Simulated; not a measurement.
# BH2O2: results and run times by method

BH2O2 has 5 atoms, and is taken here with a charge of −1 and with spin multiplicity 1. A run at the CCSD(T)/def2-TZVPPD level (151 basis functions) took 12 s, on 2 threads of an AMD EPYC 7B13 (Zen 3).

Neighbour distances: B–O 1.29 to 1.44 Å, O–H 0.96 Å, B–H 1.24 Å. Single points, run with an electronic-structure code. Settings: def2-TZVPPD (151 functions). Each one ran with 2 threads of an AMD EPYC 7B13 (Zen 3).

| Method | Energy (hartree) | Correlation energy (hartree) | HOMO–LUMO gap (eV) | Wall time | Notes |
| --- | --- | --- | --- | --- | --- |
| PBE-D4 | −176.50619 | – | – | 0.85 s |  |
| r²SCAN-D4 | −176.61004 | – | – | 1.5 s |  |
| B3LYP-D4 | −176.71640 | – | – | 1.1 s |  |
| PBE0-D4 | −176.50311 | – | 4.80 | 1.1 s |  |
| ωB97M-V | −176.64701 | – | – | 2.7 s |  |
| CCSD(T) | −176.38078 | −0.63474 | – | 12 s | 3 frozen orbitals |

With matching settings and hardware, ωB97M-V took about 1.8 times as long as r²SCAN-D4, and CCSD(T) about 8.0 times.

The CCSD(T) run was launched with `dft run in.yaml --threads 2 --pin off --events-out ev --progress --plain --max-ram 4352MiB`.

Each time is the wall time of a single run on a shared host, where other jobs can slow it. The program was a development build of December 2026, and later builds may differ in speed. Unless noted, its times include a search for a lower state from other starts. The results hold for the settings shown, and need not be converged.
